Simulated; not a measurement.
# CH6B2Si at 6 levels of theory: results, times and hardware

CH6B2Si has 10 atoms, and is taken here as neutral and with spin multiplicity 1. A run at the CCSD(T)/def2-TZVPP level (219 basis functions) finished in 45 s, on 2 threads of an Intel Xeon Platinum 8223CL. Every run below took under a minute.

Neighbour distances include: Si–C 1.85 Å, B–Si 1.95 Å, B–C 1.46 to 1.76 Å, B–B 1.73 Å. Single points, computed with an electronic-structure code. Settings: def2-TZVPP (219 functions). Each one ran with 2 threads of an Intel Xeon Platinum 8223CL.
- PBE-D4: 2.3 s; energy −380.59932 hartree
- r²SCAN-D4: 3.9 s; energy −380.80305 hartree
- B3LYP-D4: 3.2 s; energy −380.93054 hartree
- PBE0-D4: 3.1 s; energy −380.64916 hartree, HOMO–LUMO gap 5.83 eV
- ωB97M-V: 8.5 s; energy −380.80856 hartree
- CCSD(T) (8 frozen orbitals): 45 s; energy −380.20472 hartree, correlation energy −0.57879 hartree

On like hardware and at like settings, r²SCAN-D4 took about 1.7 times as long as PBE-D4, ωB97M-V about 3.7 times and CCSD(T) about 19 times.

The CCSD(T) run was launched with `dft run in.yaml --threads 2 --pin off --events-out ev --progress --plain --max-ram 4352MiB`.

Times are wall-clock times, each measured once on a shared host, where other jobs can slow it. The program was a development build of December 2026, and later builds may differ in speed. Unless noted, its times include a search for a lower state from other starts. The results hold for the settings shown, and need not be converged.
